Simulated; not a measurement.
# How long does MP2 take for Zr4O8?

Zr4O8 has 12 atoms, and is taken here with a charge of −1 and with spin multiplicity 2. A run at the MP2/def2-SVPD level (320 basis functions) finished in 1.9 min, on 4 threads of an Intel Xeon at 2.5 GHz, building on an earlier run. Every run below took under five minutes.

Neighbour distances: Zr–Zr 3.13 to 3.36 Å, Zr–O 1.79 to 2.28 Å. Single points, computed with an electronic-structure code. Settings: unrestricted; no search from other starts; core potential; started from an earlier run. Hardware for each run: 4 threads of an Intel Xeon at 2.5 GHz.
- PBE-D4 (def2-SVP, 236 functions; also forces): 33 s; energy −789.90299 hartree
- r²SCAN-D4 (def2-SVP, 236 functions): 65 s; energy −790.23485 hartree
- B3LYP-D4 (def2-SVP, 236 functions): 51 s; energy −790.46856 hartree
- PBE0-D4 (def2-SVP, 236 functions): 76 s; energy −789.71175 hartree
- MP2 (def2-SVPD, 320 functions; 8 frozen orbitals): 1.9 min; energy −788.06399 hartree, correlation energy −2.74906 hartree

No ratio to PBE-D4/def2-SVP is drawn for the higher levels, since the runs differ in settings.

The MP2/def2-SVPD run was launched with `dft run in.yaml --threads 4 --pin off --events-out ev --progress --plain --max-ram 6963MiB`.

Each time is the wall time of a single run on a host shared with other jobs, which makes it rough. The times of the program are those of a development build of December 2026. Results belong to these settings; their convergence is not shown here.
